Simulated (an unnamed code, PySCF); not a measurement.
# How long does PBE0 take for C5H4ClFO?

C5H4ClFO (SMILES FC1=COC(Cl)=CC1) has 12 atoms, and is taken here as neutral and with spin multiplicity 1. An NMR calculation at the PBE0/pcSseg-1 level (163 basis functions) took 20 s in PySCF, on 1 thread of an Arm Neoverse V1.

Neighbour distances include: C–Cl 1.72 Å, C–F 1.35 Å, C–O 1.36 to 1.37 Å, C–C 1.32 to 1.51 Å. Single points, computed with the unnamed code. Hardware for each run: 4 threads of an Arm Neoverse V1.

| Method | Basis | Energy (hartree) | Notes |
| --- | --- | --- | --- |
| r²SCAN-D4 | def2-SVP (136 functions) | −827.51108 | no search from other starts |
| HF | STO-3G (48 functions) | −815.76086 |  |

Neighbour distances include: C–Cl 1.72 Å, C–F 1.35 Å, C–O 1.36 to 1.37 Å, C–C 1.32 to 1.51 Å. NMR calculation with field gradients, computed with PySCF 2.14.0 (with in-house routines). Settings: pcSseg-1 (163 functions); density fitting. PBE0 took 20 s on 1 thread of an Arm Neoverse V1. Result: mean C shielding 71.5 ppm, mean H shielding 27.07 ppm, HOMO–LUMO gap 6.34 eV.

The r²SCAN-D4/def2-SVP run was launched with `dft run input.yaml --threads 4 --pin off --max-ram 7830MiB --events-out events.jsonl --progress --plain --runs-dir runs`.

Times are wall-clock times, each measured once on a shared host, where other jobs can slow it. The results hold for the settings shown, and need not be converged.
